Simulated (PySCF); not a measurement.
# Timings for C7H7OS: ωB97X-D and PBE0

C7H7OS (SMILES COc1ccccc1[S-]) has 16 atoms, and is taken here with a charge of −1 and with spin multiplicity 1. An NMR calculation at the PBE0/pcSseg-1 level (195 basis functions) took 58 s in PySCF, on 1 thread of an Arm Neoverse N1. Every run below took under five minutes.

Neighbour distances: C–S 1.72 Å, C–O 1.39 to 1.41 Å, C–C 1.38 to 1.42 Å, C–H 1.08 to 1.10 Å. NMR calculations with field gradients, run with PySCF 2.14.0 (with in-house routines). Settings: density fitting. Each run used 1 thread of an Arm Neoverse N1.

| Method | Basis | Mean C shielding (ppm) | Mean H shielding (ppm) | HOMO–LUMO gap (eV) | Wall time | Notes |
| --- | --- | --- | --- | --- | --- | --- |
| PBE0 | pcSseg-1 (195 functions) | 59.8 | 25.87 | 4.67 | 58 s | also a triplet excitation |
| ωB97X-D | IGLO-II (253 functions) | 61.1 | 26.29 | 7.94 | 86 s |  |

No cost ratio is given, since the runs differ in settings.

Times are wall-clock times, each measured once on a shared host, where other jobs can slow it. The results hold for the settings shown, and need not be converged.
